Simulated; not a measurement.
# What PBE and CCSD(T) cost for AlH3SO

AlH3SO has 6 atoms, and is taken here as neutral and with spin multiplicity 1. A run at the CCSD(T)/def2-TZVPP level (157 basis functions) took 11 s, on 2 threads of an Arm Neoverse V2. Every run below took under a minute.

Neighbour distances: Al–S 2.04 Å, Al–O 1.96 Å, Al–H 1.57 Å, O–H 0.96 to 0.98 Å. Single points, run with an electronic-structure code. Each run used 2 threads of an Arm Neoverse V2.

| Method | Basis | Energy (hartree) | Correlation energy (hartree) | HOMO–LUMO gap (eV) | Wall time | Notes |
| --- | --- | --- | --- | --- | --- | --- |
| LDA | def2-TZVPP (157 functions) | −714.77521 | – | – | 0.65 s |  |
| PBE-D4 | def2-TZVPP (157 functions) | −717.36568 | – | – | 1.1 s |  |
| B97M-V | def2-TZVPP (157 functions) | −717.57242 | – | – | 4.9 s |  |
| r²SCAN-D4 | def2-TZVPP (157 functions) | −717.66238 | – | – | 2.6 s |  |
| B3LYP-D4 | def2-TZVPP (157 functions) | −717.80130 | – | – | 1.5 s |  |
| PBE0-D4 | def2-TZVPP (157 functions) | −717.41959 | – | 5.48 | 1.5 s |  |
| ωB97M-V | def2-TZVPP (157 functions) | −717.68704 | – | – | 5.5 s |  |
| B2PLYP | def2-TZVPP (157 functions) | −717.46002 | – | – | 2.6 s | 11 frozen orbitals |
| MP2 | def2-QZVPP (287 functions) | −716.73066 | −0.54815 | – | 6.5 s | 11 frozen orbitals |
| RPA@PBE | def2-TZVPP (157 functions) | −716.95295 | −0.83214 | – | 2.6 s | 11 frozen orbitals |
| CCSD(T) | def2-TZVPP (157 functions) | −716.71414 | −0.55363 | – | 11 s | 11 frozen orbitals |

At the same numerical settings on the same kind of machine, B2PLYP/def2-TZVPP took about 2.4 times as long as PBE-D4/def2-TZVPP, RPA@PBE/def2-TZVPP about 2.3 times and CCSD(T)/def2-TZVPP about 10 times. No ratio to PBE-D4/def2-TZVPP is drawn for MP2/def2-QZVPP, since the runs differ in settings.

The CCSD(T)/def2-TZVPP run was launched with `dft run in.yaml --threads 2 --pin off --events-out ev --progress --plain --max-ram 4352MiB`.

Each time is the wall time of a single run on a shared host, where other jobs can slow it. The program was a development build of December 2026, and later builds may differ in speed. Unless noted, its times include a search for a lower state from other starts. Results belong to these settings; their convergence is not shown here.
